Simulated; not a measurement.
# CH7OSi: results and run times by method

CH7OSi has 10 atoms, and is taken here with a charge of +1 and with spin multiplicity 1. A run at the CCSD(T)/def2-TZVPP level (202 basis functions) needed 65 s, on 2 threads of an Arm Neoverse V1. Every run below took under five minutes.

Neighbour distances include: Si–O 1.80 Å, C–O 1.23 Å, Si–H 1.47 to 1.48 Å, C–H 1.09 to 1.10 Å. No bond of normal length joins CH5OSi and H2, which come within 2.52 Å. Single points, computed with an electronic-structure code. Settings: def2-TZVPP (202 functions). Hardware for each run: 2 threads of an Arm Neoverse V1.

| Method | Energy (hartree) | Correlation energy (hartree) | HOMO–LUMO gap (eV) | Wall time | Notes |
| --- | --- | --- | --- | --- | --- |
| PBE-D4 | −406.46630 | – | – | 2.3 s |  |
| r²SCAN-D4 | −406.66700 | – | – | 4.4 s |  |
| B3LYP-D4 | −406.80271 | – | – | 3.3 s |  |
| PBE0-D4 | −406.50254 | – | 6.87 | 3.3 s |  |
| ωB97M-V | −406.67825 | – | – | 10 s |  |
| CCSD(T) | −406.09955 | −0.59149 | – | 65 s | 7 frozen orbitals |

With matching settings and hardware, r²SCAN-D4 took about 2.0 times as long as PBE-D4, ωB97M-V about 4.4 times and CCSD(T) about 29 times.

The CCSD(T) run was launched with `dft run in.yaml --threads 2 --pin off --events-out ev --progress --plain --max-ram 4352MiB`.

Times are wall-clock times, each measured once on a shared host, where other jobs can slow it. The program was a development build of December 2026, and later builds may differ in speed. Unless noted, its times include a search for a lower state from other starts. The results hold for the settings shown, and need not be converged.
